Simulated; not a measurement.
# What PBEsol and HSE06 cost for Al32N31Br

The system is a supercell of composition Al32N31Br with a charge of +1 per cell. A run at the HSE06 level (64 atoms, 1×1×1 shifted k mesh) took 3.3 min, on 7 threads of an Arm Neoverse V2. Every run below took under five minutes.

Cell: 64 atoms, edges of 8.755 Å, angles of 90°, 10.49 Å³ per atom. Single point with forces, populations and analysis of states, computed with an electronic-structure code. Settings: plane waves to 420 eV with PAW; a 1×1×1 shifted k mesh; spin-polarised; symmetry off. HSE06 took 3.3 min on 7 threads of an Arm Neoverse V2. Result: gap 0.75 eV, largest force 0.105 eV/Å, net moment 1.00 μB.

At one k point in this cell, the results of HSE06 may be off.

Starting cell: 64 atoms, edges of 8.755 Å, angles of 90°, 10.49 Å³ per atom. Its atoms' positions may differ from those above. Relaxation of the atoms, run with an electronic-structure code. Further output: populations. Settings: plane waves to 420 eV with PAW; a 1×1×1 shifted k mesh; spin-polarised; symmetry off. PBEsol took 58 s on 7 threads of an Arm Neoverse V2. Result: gap 0.33 eV, net moment 1.00 μB.

The HSE06 run was launched with `dft run in.yaml --threads 7 --pin off --max-ram 13300MiB --runs-dir r --events-out ev --progress --plain`.

Times are wall-clock times, each measured once on a shared host, where other jobs can slow it. The times of the program are those of a development build of December 2026. With spin, its times can include a search for a lower state. Gaps lie between the cell's highest filled and lowest empty level on the k mesh. The 1×1×1 mesh is coarse, and a denser one would cost more. Results belong to these settings; their convergence is not shown here.
